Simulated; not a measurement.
# C4H8B2Si: results and run times by method

C4H8B2Si (SMILES BC1=CC=C(B)[SiH2]1) has 15 atoms, and is taken here as neutral and with spin multiplicity 1. A run at the CCSD(T)/def2-SVP level (142 basis functions) finished in 14 s, on 2 threads of an Intel Xeon 6975P-C (Granite Rapids). Every run below took under a minute.

Neighbour distances include: Si–C 1.89 Å, C–C 1.37 to 1.47 Å, B–C 1.54 Å, Si–H 1.49 Å. Single points, computed with an electronic-structure code. Each run used 2 threads of an Intel Xeon 6975P-C (Granite Rapids).

| Method | Basis | Energy (hartree) | Correlation energy (hartree) | Wall time | Notes |
| --- | --- | --- | --- | --- | --- |
| MP2 | def2-TZVPP (340 functions) | −495.39504 | −0.93866 | 11 s | 11 frozen orbitals |
| CCSD(T) | def2-SVP (142 functions) | −495.00814 | −0.87653 | 14 s | 11 frozen orbitals |

No cost ratio is given, since the runs differ in settings.

Another geometry was used too. Neighbour distances include: Si–C 1.90 Å, C–C 1.36 to 1.44 Å, B–C 1.53 Å, Si–H 1.47 Å. Single point, run with an electronic-structure code. Settings: def2-SVP (142 functions); no search from other starts. r²SCAN-D4 took 1.5 s on 2 threads of an Intel Xeon 6975P-C (Granite Rapids). Result: energy −495.94919 hartree, HOMO–LUMO gap 2.87 eV.

The CCSD(T)/def2-SVP run was launched with `dft run input.yaml --threads 2 --pin off --max-ram 5220MiB --events-out events.jsonl --progress --plain --runs-dir runs`.

Times are wall-clock times, each measured once on a shared host, where other jobs can slow it. The program was a development build of December 2026, and later builds may differ in speed. Unless noted, its times include a search for a lower state from other starts. Results belong to these settings; their convergence is not shown here.
